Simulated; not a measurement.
# C6H18InP at 3 levels of theory: results, times and hardware

C6H18InP has 26 atoms, and is taken here with a charge of −1 and with spin multiplicity 2. A run at the PBE0-D4/def2-TZVP level (381 basis functions) needed 3.9 min, on 4 threads of an Arm Neoverse V2. Every run below took under five minutes.

Neighbour distances include: In–P 2.90 Å, In–C 2.20 Å, C–C 1.53 Å, P–H 1.42 Å. Single points, run with an electronic-structure code. Settings: def2-TZVP (381 functions); unrestricted; no search from other starts; core potential. Each one ran with 4 threads of an Arm Neoverse V2.

| Method | Energy (hartree) | Wall time | Notes |
| --- | --- | --- | --- |
| PBE-D4 | −770.49736 | 48 s | started from an earlier run |
| B97M-V | −770.90222 | 2.9 min | started from an earlier run |
| PBE0-D4 | −770.56848 | 3.9 min |  |

No ratio to PBE-D4 is drawn for B97M-V or PBE0-D4, because of different settings or a start from an earlier run. The highest filled level lies above zero in at least one run, where the extra charge is then held only by the finite basis.

The PBE0-D4 run was launched with `dft run in.yaml --threads 4 --pin off --events-out ev --progress --plain --max-ram 6963MiB`.

Times are wall-clock times, each measured once on a shared host, where other jobs can slow it. The program was a development build of December 2026, and later builds may differ in speed. Results belong to these settings; their convergence is not shown here.
